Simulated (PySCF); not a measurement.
# What PW91 and PBE0 cost for C7H6N2O

C7H6N2O (SMILES C=C(C#CC#N)NC(C)=O) has 16 atoms, and is taken here as neutral and with spin multiplicity 1. A TDDFT calculation at the PBE0/def2-SVPD level (251 basis functions) needed 51 s in PySCF, on 1 thread of an Intel Xeon Platinum 8488C (Sapphire Rapids). Every run below took under five minutes.

Neighbour distances include: C–O 1.21 Å, C–N 1.15 to 1.39 Å, C–C 1.21 to 1.51 Å, N–H 1.01 Å. TDDFT calculations with polarisability, run with PySCF 2.14.0 (with in-house routines). Settings: def2-SVPD (251 functions); density fitting. Hardware for each run: 1 thread of an Intel Xeon Platinum 8488C (Sapphire Rapids).

| Method | Lowest singlet excitation (eV) | HOMO–LUMO gap (eV) | Wall time | Notes |
| --- | --- | --- | --- | --- |
| PW91 | 3.30 | 3.22 | 65 s | 1 singlet and 5 triplets |
| PBE0 | 4.11 | 5.06 | 51 s | 6 singlets and 2 triplets |
| X3LYP | 4.05 | 4.80 | 47 s | 3 singlets and 5 triplets; Tamm–Dancoff |

No ratio to PW91 is drawn for PBE0 or X3LYP, since the runs differ in settings.

Each time is the wall time of a single run on a host shared with other jobs, which makes it rough. The results hold for the settings shown, and need not be converged.
